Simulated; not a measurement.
# Timings for Si48C47Cl: PBE, HSE06 and more

The system is a supercell of composition Si48C47Cl with a charge of −1 per cell. A run at the HSE06 level (96 atoms, 1×1×1 shifted k mesh) took 2.2 min, on 8 threads of an Intel Xeon Platinum 8259CL (Cascade Lake), building on an earlier run.

Cell: 96 atoms, edges of 10.718, 10.718 and 10.129 Å, angles of 90°, 90° and 120°, 10.50 Å³ per atom. Single points with forces, run with an electronic-structure code. Settings: no spin polarisation. Hardware for each run: 8 threads of an Intel Xeon Platinum 8259CL (Cascade Lake).

| Method | Basis | k mesh | Gap (eV) | Largest force (eV/Å) | Wall time | Notes |
| --- | --- | --- | --- | --- | --- | --- |
| PBE | PAW (an earlier set), 420 eV | 2×2×2 shifted | 0.82 | 0.271 | 33 s | started from an earlier run; also populations and analysis of states |
| r²SCAN | PAW (an earlier set), 500 eV | 1×1×1 shifted | 1.02 | 0.303 | 21 s |  |
| HSE06 | PAW (an earlier set), 420 eV | 1×1×1 shifted | 1.37 | 0.319 | 2.2 min | started from an earlier run; also populations and analysis of states |

No ratio to PBE is drawn for r²SCAN or HSE06, since the runs differ in settings.

The HSE06 run was launched with `dft run input.yaml --threads 8 --pin off --max-ram 18841MiB --backend cpu --events-out ev --progress --plain --runs-dir out`.

Each time is the wall time of a single run on a host shared with other jobs, which makes it rough. The program was a development build of December 2026, and later builds may differ in speed. Gaps lie between the cell's highest filled and lowest empty level on the k mesh. Results belong to these settings; their convergence is not shown here.
